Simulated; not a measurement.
# How long does r²SCAN take for Hf20?

The system is a slab of composition Hf20. A run at the r²SCAN+rVV10 level (20 atoms, 9×9×1 k mesh) needed 13 s, on one NVIDIA H100 GPU and 2 threads of an AMD EPYC 7R13 (Zen 3).

Cell: 20 atoms, edges of 6.165, 6.165 and 28.350 Å, angles of 90°, 90° and 120°. Single point with forces, run with an electronic-structure code. Settings: plane waves to 500 eV with PAW (an earlier set); a 9×9×1 k mesh; no spin polarisation. r²SCAN+rVV10 took 13 s on one NVIDIA H100 GPU and 2 threads of an AMD EPYC 7R13 (Zen 3). Result: no gap, largest force 0.414 eV/Å.

Another structure of this composition: 20 atoms, edges of 6.279, 6.279 and 29.851 Å, angles of 90°, 90° and 120°. Single point with forces and fields on a grid, computed with an electronic-structure code. Settings: plane waves to 420 eV with PAW (an earlier set); a 9×9×1 k mesh; no spin polarisation. PBE-D4 took 2.6 min on 6 threads of an Intel Xeon Platinum 8259CL (Cascade Lake). Result: no gap, largest force 0.702 eV/Å.

The forces show that the atoms are well away from equilibrium.

Each time is the wall time of a single run on a host shared with other jobs, which makes it rough. Other jobs may have used the GPU too. The times of the program are those of a development build of December 2026. Results belong to these settings; their convergence is not shown here.
